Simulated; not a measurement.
# What PBE and RPA@PBE cost for Mg6Zn2

Mg6Zn2 has 8 atoms, and is taken here with a charge of −1 and with spin multiplicity 2. A run at the RPA@PBE/def2-SVPD level (194 basis functions) finished in 18 s, on 4 threads of an Arm Neoverse V1, building on an earlier run. Every run below took under five minutes.

Neighbour distances: Zn–Zn 2.55 Å, Mg–Zn 2.82 to 3.21 Å, Mg–Mg 2.99 to 3.33 Å. Single points, run with an electronic-structure code. Settings: unrestricted; no search from other starts; started from an earlier run. Each run used 4 threads of an Arm Neoverse V1.

| Method | Basis | Energy (hartree) | Correlation energy (hartree) | Wall time | Notes |
| --- | --- | --- | --- | --- | --- |
| PBE | def2-SVP (170 functions) | −4757.16952 | – | 12 s | also forces |
| r²SCAN | def2-SVP (170 functions) | −4758.24567 | – | 77 s |  |
| HF | def2-SVP (170 functions) | −4752.32339 | – | 20 s |  |
| PBE0 | def2-SVP (170 functions) | −4757.31105 | – | 30 s |  |
| MP2 | def2-SVPD (194 functions) | −4753.24550 | −0.91524 | 42 s | 24 frozen orbitals |
| RPA@PBE | def2-SVPD (194 functions) | −4753.60453 | −1.35120 | 18 s | 24 frozen orbitals |

No ratio to PBE/def2-SVP is drawn for the higher levels, since the runs differ in settings. ⟨S²⟩ of the unrestricted determinant reaches 2.35, against 0.75 for a pure spin state.

The RPA@PBE/def2-SVPD run was launched with `dft run in.yaml --threads 4 --pin off --events-out ev --progress --plain --max-ram 4787MiB`.

Each time is the wall time of a single run on a shared host, where other jobs can slow it. The times of the program are those of a development build of December 2026. Results belong to these settings; their convergence is not shown here.
